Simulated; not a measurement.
What PBEsol and HSE06 cost for Ba2HfZrO6

The system is a periodic cell of composition Ba2HfZrO6. A run at the HSE06 level (40 atoms, 1×1×1 k mesh) finished in 13 s, on one NVIDIA GB300 GPU and 8 threads of an Arm Neoverse V2. Every run below took under a minute.

Cell: 40 atoms, edges of 8.333 Å, angles of 90°, 14.47 Å³ per atom. Single point with forces, populations and analysis of states, run with an electronic-structure code. Settings: plane waves to 420 eV with PAW; a 1×1×1 k mesh; no spin polarisation. HSE06 took 13 s on one NVIDIA GB300 GPU and 8 threads of an Arm Neoverse V2. Result: gap 4.85 eV, largest force 0.130 eV/Å.

Starting cell: 40 atoms, space group P1, edges of 8.339 Å, angles of 90°, 14.49 Å³ per atom. Relaxation of the atoms and part of the cell, computed with an electronic-structure code. Further output: populations. Settings: plane waves to 420 eV with PAW; a 1×1×1 shifted k mesh; no spin polarisation; symmetry off. PBEsol took 7.4 s on one NVIDIA GB300 GPU and 8 threads of an Arm Neoverse V2. Result: relaxed volume 14.47 Å³/atom, gap 4.23 eV.

Times are wall-clock times, each measured once on a shared host, where other jobs can slow it. Other jobs may have used the GPU too. The program was a development build of December 2026, and later builds may differ in speed. Gaps are read on the k mesh, which can miss the band edges. The 1×1×1 mesh is coarse, and a denser one would cost more. Results belong to these settings; their convergence is not shown here.
